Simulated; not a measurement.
# In3Ga29N32 at 3 levels of theory: results, times and hardware

The system is a periodic cell of composition In3Ga29N32. A run at the HSE06 level (192 atoms, 1×1×1 k mesh) took 3.5 min, on one NVIDIA GB300 GPU and 32 threads of an Arm Neoverse V2.

Cell: 192 atoms, space group P1, edges of 12.847, 16.722 and 10.471 Å, angles of 90°, 11.72 Å³ per atom. Single points with forces, populations and analysis of states, run with an electronic-structure code. Settings: a 1×1×1 k mesh; no spin polarisation. Each run used one NVIDIA GB300 GPU and 32 threads of an Arm Neoverse V2.
- PBE (plane waves to 420 eV with PAW): 11 s; gap 1.60 eV, largest force 0.064 eV/Å
- r²SCAN (plane waves to 500 eV with PAW): 13 s; gap 1.99 eV, largest force 0.093 eV/Å
- HSE06 (plane waves to 420 eV with PAW): 3.5 min; gap 2.84 eV, largest force 0.128 eV/Å

No ratio to PBE is drawn for r²SCAN or HSE06, because of different settings or a GPU on a shared host. The gap is 1.24 eV wider with HSE06 than with PBE.

The HSE06 run was launched with `dft run in.yaml --threads 32 --pin off --max-ram 171000MiB --runs-dir r --events-out ev --progress --plain --backend cuda --devices 0,`.

Times are wall-clock times, each measured once on a host shared with other jobs, which makes it rough. Other jobs may have used the GPU too. The times of the program are those of a development build of December 2026. Gaps are read on the k mesh, which can miss the band edges. Results belong to these settings; their convergence is not shown here.
